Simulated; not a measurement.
# The cost of calculations on BSiClF

BSiClF has 4 atoms, and is taken here with a charge of +1 and with spin multiplicity 1. A run at the r²SCAN-D4/def2-SVP level (64 basis functions) finished in 2.4 s, on 1 thread of an Intel Xeon Platinum 8259CL (Cascade Lake).

Neighbour distances: Si–Cl 1.94 Å, B–F 1.23 Å. No bond of normal length joins BF and SiCl, which come within 3.26 Å. Single points, run with an electronic-structure code. Each run used 1 thread of an Intel Xeon Platinum 8259CL (Cascade Lake).
- r²SCAN-D4 (def2-SVP, 64 functions; no search from other starts): 2.4 s; energy −873.59671 hartree, HOMO–LUMO gap 1.05 eV
- HF (STO-3G, 28 functions): 0.30 s; energy −862.34623 hartree

No cost ratio is given, since the runs differ in settings.

The r²SCAN-D4/def2-SVP run was launched with `dft run input.yaml --threads 1 --pin off --max-ram 2610MiB --events-out events.jsonl --progress --plain --runs-dir runs`.

Each time is the wall time of a single run on a shared host, where other jobs can slow it. The program was a development build of December 2026, and later builds may differ in speed. Unless noted, its times include a search for a lower state from other starts. The results hold for the settings shown, and need not be converged.
